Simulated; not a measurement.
Timings for HCl2: PBE0 and B3LYP

HCl2 has 3 atoms, and is taken here as neutral and with spin multiplicity 2. A run at the B3LYP-D4/aug-cc-pVTZ level (123 basis functions) finished in 3.5 s, on 1 thread of an AMD EPYC 9R14 (Zen 4).

Neighbour distances: Cl–Cl 1.63 Å. No bond of normal length joins H and Cl2, which come within 2.04 Å. Single point with forces, run with an electronic-structure code. Settings: aug-cc-pVTZ (123 functions); unrestricted. B3LYP-D4 took 3.5 s on 1 thread of an AMD EPYC 9R14 (Zen 4). Result: energy −920.83233 hartree, dipole 0.03 D.

Another geometry was used too. Neighbour distances: Cl–Cl 2.32 Å. No bond of normal length joins H and Cl2, which come within 2.90 Å. Single point with forces, run with an electronic-structure code. Settings: def2-SVPD (62 functions); unrestricted. PBE0-D4 took 3.5 s on 1 thread of an Arm Neoverse V2. Result: energy −920.25818 hartree, dipole 0.06 D.

The B3LYP-D4/aug-cc-pVTZ run was launched with:
    dft run input.yaml --threads 1 --pin off --max-ram 2560MiB --backend cpu --events-out ev --progress --plain --runs-dir out

Each time is the wall time of a single run on a host shared with other jobs, which makes it rough. The program was a development build of December 2026, and later builds may differ in speed. Unless noted, its times include a search for a lower state from other starts. Results belong to these settings; their convergence is not shown here.
